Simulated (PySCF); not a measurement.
# What KT3 and PBE0 cost for C9HN

C9HN (SMILES C#CC#CC#CC#CC#N) has 11 atoms, and is taken here as neutral and with spin multiplicity 1. An NMR calculation at the PBE0/pcSseg-2 level (374 basis functions) took 78 s in PySCF, on 1 thread of an Arm Neoverse V1. Every run below took under five minutes.

Neighbour distances: C–N 1.16 Å, C–C 1.21 to 1.36 Å, C–H 1.07 Å. NMR calculations, computed with PySCF 2.14.0 (with in-house routines). Settings: pcSseg-2 (374 functions); density fitting. Hardware for each run: 1 thread of an Arm Neoverse V1.

| Method | Mean C shielding (ppm) | Mean H shielding (ppm) | HOMO–LUMO gap (eV) | Wall time | Notes |
| --- | --- | --- | --- | --- | --- |
| KT3 | 121.2 | 30.20 | 2.76 | 80 s |  |
| B97-2 | 114.1 | 30.22 | 4.08 | 59 s |  |
| PBE0 | 112.1 | 30.11 | 4.32 | 78 s | also field gradients, a triplet excitation and fields on a grid |
| ωB97X-D | 111.5 | 30.12 | 7.46 | 81 s |  |

At the same numerical settings on the same kind of machine, ωB97X-D took about as long as KT3. No ratio to KT3 is drawn for PBE0, since the runs differ in settings.

Times are wall-clock times, each measured once on a shared host, where other jobs can slow it. The results hold for the settings shown, and need not be converged.
